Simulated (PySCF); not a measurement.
# How long does PBE0 take for C5H8N2O?

C5H8N2O (SMILES CCc1nc(C)no1) has 16 atoms, and is taken here as neutral and with spin multiplicity 1. A TDDFT calculation at the PBE0/def2-SVPD level (227 basis functions) needed 46 s in PySCF, on 1 thread of an Intel Xeon Platinum 8488C (Sapphire Rapids). Every run below took under a minute.

Neighbour distances include: N–O 1.36 Å, C–O 1.34 Å, C–N 1.30 to 1.37 Å, C–C 1.48 to 1.52 Å. TDDFT calculations with polarisability, run with PySCF 2.14.0 (with in-house routines). Settings: def2-SVPD (227 functions); density fitting. Each one ran with 1 thread of an Intel Xeon Platinum 8488C (Sapphire Rapids).

| Method | Lowest singlet excitation (eV) | HOMO–LUMO gap (eV) | Wall time | Notes |
| --- | --- | --- | --- | --- |
| PBE0 | 6.08 | 7.54 | 46 s | 6 singlets and 2 triplets; also fields on a grid |
| mPW1PW91 | 6.08 | 7.54 | 59 s | 3 singlets |

No ratio is drawn from the two times, since the runs differ in settings.

Each time is the wall time of a single run on a host shared with other jobs, which makes it rough. The results hold for the settings shown, and need not be converged.
